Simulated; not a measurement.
# The cost of calculations on C5H9AlO

C5H9AlO has 16 atoms, and is taken here as neutral and with spin multiplicity 1. A run at the CCSD(T)/def2-SVP level (147 basis functions) finished in 84 s, on 2 threads of an Intel Xeon at 2.5 GHz (Skylake/Cascade Lake).

Neighbour distances include: Al–C 1.95 to 2.23 Å, C–O 1.21 Å, C–C 1.40 to 1.46 Å, Al–H 1.58 Å. Single points, computed with an electronic-structure code. Each run used 2 threads of an Intel Xeon at 2.5 GHz (Skylake/Cascade Lake).

| Method | Basis | Energy (hartree) | Correlation energy (hartree) | Wall time | Notes |
| --- | --- | --- | --- | --- | --- |
| MP2 | def2-TZVPP (354 functions) | −512.58754 | −1.14819 | 42 s | 11 frozen orbitals |
| CCSD(T) | def2-SVP (147 functions) | −512.07937 | −1.03229 | 84 s | 11 frozen orbitals |

No ratio is drawn from the two times, since the runs differ in settings.

The CCSD(T)/def2-SVP run was launched with `dft run input.yaml --threads 2 --pin off --max-ram 5220MiB --events-out events.jsonl --progress --plain --runs-dir runs`.

Each time is the wall time of a single run on a host shared with other jobs, which makes it rough. The times of the program are those of a development build of December 2026. Unless noted, its times include a search for a lower state from other starts. The results hold for the settings shown, and need not be converged.
